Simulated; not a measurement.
# VOCl3: results and run times by method

VOCl3 (SMILES [O]=[V]([Cl])([Cl])[Cl]) has 5 atoms, and is taken here as neutral and with spin multiplicity 3, which need not be its ground state. A run at the MP2/cc-pVDZ level (111 basis functions) finished in 6.2 min, on 1 thread of an Arm Neoverse V1. Every run below took under ten minutes.

Neighbour distances: V–Cl 2.13 Å, V–O 1.54 Å. Single points, computed with an electronic-structure code. Settings: unrestricted. Each run used 1 thread of an Arm Neoverse V1.

| Method | Basis | Energy (hartree) | Correlation energy (hartree) | Wall time | Notes |
| --- | --- | --- | --- | --- | --- |
| PBE | cc-pVDZ (111 functions) | −2399.13543 | – | 5.7 min |  |
| SVWN5 | cc-pVDZ (111 functions) | −2392.90621 | – | 2.6 min |  |
| HF | cc-pVDZ (111 functions) | −2396.30067 | – | 4.2 min |  |
| B3LYP | 6-31G* (108 functions) | −2399.84742 | – | 3.8 min |  |
| MP2 | cc-pVDZ (111 functions) | −2397.24550 | −0.94484 | 6.2 min | 21 frozen orbitals |

No ratio to PBE/cc-pVDZ is drawn for B3LYP/6-31G* or MP2/cc-pVDZ, since the runs differ in settings.

The MP2/cc-pVDZ run was launched with `dft run input.yaml --threads 1 --pin off --max-ram 3480MiB --events-out events.jsonl --progress --plain --runs-dir runs`.

Each time is the wall time of a single run on a host shared with other jobs, which makes it rough. The times of the program are those of a development build of December 2026. Unless noted, its times include a search for a lower state from other starts. The results hold for the settings shown, and need not be converged.
